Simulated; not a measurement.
# What r²SCAN and PBE0 cost for C2H2LiO

C2H2LiO (SMILES [Li][O][C+]=C) has 6 atoms, and is taken here with a charge of +1 and with spin multiplicity 3, which need not be its ground state. A run at the PBE0/def2-TZVPD level (149 basis functions) took 6.6 s, on 2 threads of an Intel Xeon at 2.5 GHz (Skylake/Cascade Lake).

Neighbour distances: C–O 1.18 Å, C–C 1.29 Å, Li–O 1.80 Å, C–H 1.08 Å. Single point, run with an electronic-structure code. Settings: def2-TZVPD (149 functions); unrestricted. PBE0 took 6.6 s on 2 threads of an Intel Xeon at 2.5 GHz (Skylake/Cascade Lake). Result: energy −159.68174 hartree.

Another geometry was used too. Neighbour distances: C–O 1.19 Å, C–C 1.27 Å, Li–O 1.73 Å, C–H 1.08 Å. Single point, computed with an electronic-structure code. Settings: def2-SVP (61 functions); unrestricted; no search from other starts. r²SCAN-D4 took 3.3 s on 2 threads of an Intel Xeon at 2.5 GHz (Skylake/Cascade Lake). Result: energy −159.60838 hartree.

The PBE0/def2-TZVPD run was launched with `dft run input.yaml --threads 2 --pin off --max-ram 4350MiB --events-out events.jsonl --progress --plain --runs-dir runs`.

Each time is the wall time of a single run on a shared host, where other jobs can slow it. The program was a development build of December 2026, and later builds may differ in speed. Unless noted, its times include a search for a lower state from other starts. The results hold for the settings shown, and need not be converged.
